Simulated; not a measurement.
What PBE and CCSD(T) cost for CH8NSi

CH8NSi has 11 atoms, and is taken here with a charge of +1 and with spin multiplicity 1. A run at the CCSD(T)/def2-TZVPP level (216 basis functions) took 64 s, on 2 threads of an Arm Neoverse V2. Every run below took under five minutes.

Neighbour distances include: Si–C 1.92 Å, C–N 1.51 Å, Si–H 1.48 Å, N–H 1.02 Å. Single points, computed with an electronic-structure code. Settings: def2-TZVPP (216 functions). Each run used 2 threads of an Arm Neoverse V2.

Method     Energy (hartree)  Correlation energy (hartree)  HOMO–LUMO gap (eV)  Wall time  Notes
PBE-D4     −386.67023        –                             –                   2.2 s
r²SCAN-D4  −386.86502        –                             –                   4.0 s
B3LYP-D4   −386.99043        –                             –                   2.8 s
PBE0-D4    −386.71642        –                             8.94                2.9 s
ωB97M-V    −386.86658        –                             –                   9.0 s
CCSD(T)    −386.30829        −0.58354                      –                   64 s       7 frozen orbitals

On like hardware and at like settings, r²SCAN-D4 took about 1.8 times as long as PBE-D4, ωB97M-V about 4.1 times and CCSD(T) about 29 times.

The CCSD(T) run was launched with:
    dft run in.yaml --threads 2 --pin off --events-out ev --progress --plain --max-ram 4352MiB

Times are wall-clock times, each measured once on a shared host, where other jobs can slow it. The program was a development build of December 2026, and later builds may differ in speed. Unless noted, its times include a search for a lower state from other starts. The results hold for the settings shown, and need not be converged.
